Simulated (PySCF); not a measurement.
C5H8OS at 3 levels of theory: results, times and hardware

C5H8OS (SMILES COC1=CCCS1) has 15 atoms, and is taken here as neutral and with spin multiplicity 1. An NMR calculation at the PBE0/pcSseg-1 level (166 basis functions) needed 24 s in PySCF, on 1 thread of an Arm Neoverse V1. Every run below took under a minute.

Neighbour distances: C–S 1.78 to 1.83 Å, C–O 1.34 to 1.41 Å, C–C 1.33 to 1.53 Å, C–H 1.07 to 1.10 Å. NMR calculations, computed with PySCF 2.14.0 (with in-house routines). Settings: density fitting. Hardware for each run: 1 thread of an Arm Neoverse V1.

Method  Basis                     Mean C shielding (ppm)  Mean H shielding (ppm)  HOMO–LUMO gap (eV)  Wall time  Notes
KT3     pcSseg-0 (83 functions)   114.5                   29.84                   4.34                13 s       also field gradients and a triplet excitation
OPBE    pcSseg-1 (166 functions)  112.3                   28.09                   4.09                27 s
PBE0    pcSseg-1 (166 functions)  108.5                   28.20                   6.12                24 s       also field gradients and fields on a grid

No ratio to KT3/pcSseg-0 is drawn for PBE0/pcSseg-1, since the runs differ in settings.

Times are wall-clock times, each measured once on a shared host, where other jobs can slow it. Results belong to these settings; their convergence is not shown here.
